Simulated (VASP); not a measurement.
# The cost of calculations on FeHgO3

The system is a crystal of composition FeHgO3. A run at the r²SCAN level (10 atoms, 4×4×4 k mesh) took 8.8 min in VASP, with 1 MPI rank on an Intel Xeon.

Cell: 10 atoms, space group R3c, edges of 5.384, 5.384 and 5.441 Å, angles of 60.3°, 119.7° and 120°, 11.21 Å³ per atom. Single points with forces and stress, run with VASP 6.6.1. Settings: a 4×4×4 k mesh; no spin polarisation. Hardware for each run: 1 MPI rank on an Intel Xeon.

| Method | Basis | Gap (eV) | Pressure (GPa) | Largest force (eV/Å) | Wall time | Notes |
| --- | --- | --- | --- | --- | --- | --- |
| LDA+U | PAW (Fe, Hg, O), 600 eV | none | −6.5 | 1.216 | 4.2 min | U = 8 eV on Fe; also fields on a grid |
| r²SCAN | PAW (Fe, Hg, O), 660 eV | none | −4.3 | 2.305 | 8.8 min |  |

No cost ratio is given, since the runs differ in settings. The forces show that the atoms are well away from equilibrium. The time of r²SCAN includes a first step with PBE, which took 3.4 min.

Each step of the r²SCAN run was launched with `mpirun -np 1 vasp_std > vasp.out`.

Times are wall-clock times, each measured once on a shared host, where other jobs can slow it. The results hold for the settings shown, and need not be converged.
